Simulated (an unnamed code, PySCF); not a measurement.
# ZrSiNH4F3 at 11 levels of theory: results, times and hardware

ZrSiNH4F3 has 10 atoms, and is taken here as neutral and with spin multiplicity 1. A run at the CCSD(T)/def2-SVP level (125 basis functions) needed 21 s in the unnamed code, on 4 threads of an Arm Neoverse V1, building on an earlier run.

Neighbour distances include: Zr–Si 3.33 Å, Zr–F 1.90 to 1.91 Å, Zr–N 2.03 Å, Si–N 1.75 Å. Single points, computed with the unnamed code. Settings: no search from other starts. Hardware for each run: 4 threads of an Arm Neoverse V1.

| Method | Basis | Energy (hartree) | Correlation energy (hartree) | HOMO–LUMO gap (eV) | Dipole (D) | Wall time | Notes |
| --- | --- | --- | --- | --- | --- | --- | --- |
| PBE-D4 | def2-TZVP (225 functions) | −693.24691 | – | 4.80 | – | 2.4 s | core potential; started from an earlier run |
| B97M-V | def2-TZVP (225 functions) | −693.54608 | – | 5.39 | – | 10 s | core potential; started from an earlier run |
| r²SCAN-D4 | def2-TZVP (225 functions) | −693.57774 | – | 5.32 | – | 4.6 s | core potential; started from an earlier run |
| HF | STO-3G (60 functions) | −4139.37750 | – | 15.31 | – | 0.40 s |  |
| HSE06-D4 | def2-TZVP (225 functions) | −693.21947 | – | 6.29 | – | 3.4 s | core potential; started from an earlier run |
| PBE0-D4 | def2-TZVP (225 functions) | −693.24262 | – | 7.07 | 2.25 | 5.0 s | core potential; started from an earlier run; also forces |
| MP2 | def2-TZVP (225 functions) | −692.44398 | −1.39215 | – | – | 3.0 s | 9 frozen orbitals; core potential; started from an earlier run |
| RPA@PBE | def2-TZVP (225 functions) | −693.07210 | −2.12840 | – | – | 6.0 s | 9 frozen orbitals; core potential; started from an earlier run |
| CCSD(T) | def2-SVP (125 functions) | −691.63006 | −1.13266 | – | – | 21 s | 9 frozen orbitals; core potential; started from an earlier run |

No ratio to PBE-D4/def2-TZVP is drawn for the higher levels, because of different settings or a start from an earlier run.

Another geometry was used too. Neighbour distances include: Zr–Si 3.26 Å, Zr–F 1.90 Å, Zr–N 2.03 Å, Si–N 1.73 Å. Single points, run with PySCF 2.14.0. Settings: density fitting; core potential. Each one ran with 2 threads of an Arm Neoverse V2.

| Method | Basis | Energy (hartree) | Correlation energy (hartree) | HOMO–LUMO gap (eV) | Dipole (D) | Notes |
| --- | --- | --- | --- | --- | --- | --- |
| PBE-D4 | def2-TZVPP (278 functions) | −693.25409 | – | 4.86 | 2.16 |  |
| r²SCAN-D4 | def2-TZVPP (278 functions) | −693.58640 | – | 5.39 | 2.21 |  |
| ωB97M-V | def2-TZVPP (278 functions) | −693.53348 | – | 10.93 | 2.20 |  |
| PBE-QIDH | def2-TZVPP (278 functions) | −693.06232 | – | – | – | 9 frozen orbitals |
| MP2 | def2-TZVPP (278 functions) | −692.50211 | −1.43956 | – | – | 9 frozen orbitals |
| CCSD(T) | def2-SVP (125 functions) | −691.62970 | −1.13307 | – | – | 9 frozen orbitals |

The CCSD(T)/def2-SVP (unnamed code) run was launched with `dft run in.yaml --threads 4 --pin off --events-out ev --progress --plain --max-ram 4787MiB`.

Times are wall-clock times, each measured once on a shared host, where other jobs can slow it. The unnamed code was a development build of December 2026, and later builds may differ in speed. The results hold for the settings shown, and need not be converged.
